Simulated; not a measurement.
TiH4O4: results and run times by method

TiH4O4 has 9 atoms, and is taken here as neutral and with spin multiplicity 3, which need not be its ground state. A run at the PBE0-D4/def2-TZVP level (193 basis functions) took 17 s, on 4 threads of an Arm Neoverse V2. Every run below took under a minute.

Neighbour distances: Ti–O 1.81 Å, O–H 0.97 Å. Single points, run with an electronic-structure code. Settings: def2-TZVP (193 functions); unrestricted; no search from other starts. Hardware for each run: 4 threads of an Arm Neoverse V2.

Method     Energy (hartree)  Wall time  Notes
PBE-D4     −1152.42494       8.5 s      started from an earlier run
r²SCAN-D4  −1152.77188       19 s       started from an earlier run
PBE0-D4    −1152.40663       17 s

No ratio to PBE-D4 is drawn for r²SCAN-D4 or PBE0-D4, because of different settings or a start from an earlier run.

The PBE0-D4 run was launched with:
    dft run in.yaml --threads 4 --pin off --events-out ev --progress --plain --max-ram 3916MiB

Each time is the wall time of a single run on a shared host, where other jobs can slow it. The times of the program are those of a development build of December 2026. Results belong to these settings; their convergence is not shown here.
